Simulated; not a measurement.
# What PBE and PBE-QIDH cost for Si17H24

Si17H24 has 41 atoms, and is taken here with a charge of −1 and with spin multiplicity 2. A run at the PBE-QIDH/def2-SVP level (426 basis functions) finished in 57 s, on one NVIDIA H100 GPU and 2 threads of an AMD EPYC 7R13 (Zen 3). Every run below took under a minute.

Neighbour distances: Si–Si 2.35 to 2.36 Å, Si–H 1.51 Å. Single points, run with an electronic-structure code. Settings: def2-TZVP (773 functions); unrestricted; no search from other starts; density fitting. Each one ran with one NVIDIA H100 GPU and 2 threads of an AMD EPYC 7R13 (Zen 3).

| Method | Energy (hartree) | Wall time | Notes |
| --- | --- | --- | --- |
| LDA | −4916.39176 | 28 s | started from an earlier run |
| PBE-D4 | −4933.71522 | 38 s | started from an earlier run |
| PBE0-D4 | −4934.19709 | 43 s |  |

No ratio to PBE-D4 is drawn for PBE0-D4, since the runs differ in settings. The highest filled level lies above zero in at least one run, where the extra charge is then held only by the finite basis. A busy host probably lengthened the run of LDA.

Another geometry was used too. Neighbour distances: Si–Si 2.15 to 2.54 Å, Si–H 1.30 to 1.74 Å. The geometry need not be a minimum. Single point with forces, computed with an electronic-structure code. Settings: def2-SVP (426 functions); unrestricted; density fitting. PBE-QIDH (85 frozen orbitals) took 57 s on one NVIDIA H100 GPU and 2 threads of an AMD EPYC 7R13 (Zen 3). Result: energy −4930.65102 hartree.

The PBE-QIDH/def2-SVP run was launched with `dft run in.yaml --threads 2 --pin off --events-out ev --progress --plain --max-ram 32768MiB --backend cuda --devices 0, --max-vram 18GiB`.

Times are wall-clock times, each measured once on a shared host, where other jobs can slow it. Other jobs may have used the GPU too. The program was a development build of December 2026, and later builds may differ in speed. Unless noted, its times include a search for a lower state from other starts. Results belong to these settings; their convergence is not shown here.
